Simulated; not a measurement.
# GaSiNF2 at 4 levels of theory: results, times and hardware

GaSiNF2 (SMILES F[Si]#[N+][Ga][F]) has 5 atoms, and is taken here with a charge of +1 and with spin multiplicity 2. A run at the CCSD(T)/def2-SVP level (92 basis functions) needed 12 s, on 2 threads of an Intel Xeon 6975P-C (Granite Rapids). Every run below took under a minute.

Neighbour distances: Ga–F 1.69 Å, Ga–N 1.75 Å, Si–F 1.58 Å, Si–N 1.65 Å. Single points, run with an electronic-structure code. Settings: unrestricted. Each one ran with 2 threads of an Intel Xeon 6975P-C (Granite Rapids).
- PBE0 (def2-TZVPD, 214 functions; also forces): 6.6 s; energy −2468.04273 hartree
- MP2 (def2-TZVPP, 183 functions; 17 frozen orbitals): 7.5 s; energy −2466.40655 hartree, correlation energy −0.98029 hartree
- CCSD(T) (def2-SVP, 92 functions; 17 frozen orbitals): 12 s; energy −2465.55127 hartree, correlation energy −0.81652 hartree

No ratio to PBE0/def2-TZVPD is drawn for MP2/def2-TZVPP or CCSD(T)/def2-SVP, since the runs differ in settings.

Another geometry was used too. Neighbour distances: Ga–F 1.80 Å, Ga–N 2.37 Å, Si–F 1.55 Å, Si–N 1.58 Å. Single point, run with an electronic-structure code. Settings: def2-SVP (92 functions); unrestricted; no search from other starts. r²SCAN-D4 took 1.8 s on 2 threads of an Intel Xeon 6975P-C (Granite Rapids). Result: energy −2467.76623 hartree.

The CCSD(T)/def2-SVP run was launched with `dft run input.yaml --threads 2 --pin off --max-ram 4350MiB --events-out events.jsonl --progress --plain --runs-dir runs`.

Times are wall-clock times, each measured once on a shared host, where other jobs can slow it. The times of the program are those of a development build of December 2026. Unless noted, its times include a search for a lower state from other starts. Results belong to these settings; their convergence is not shown here.
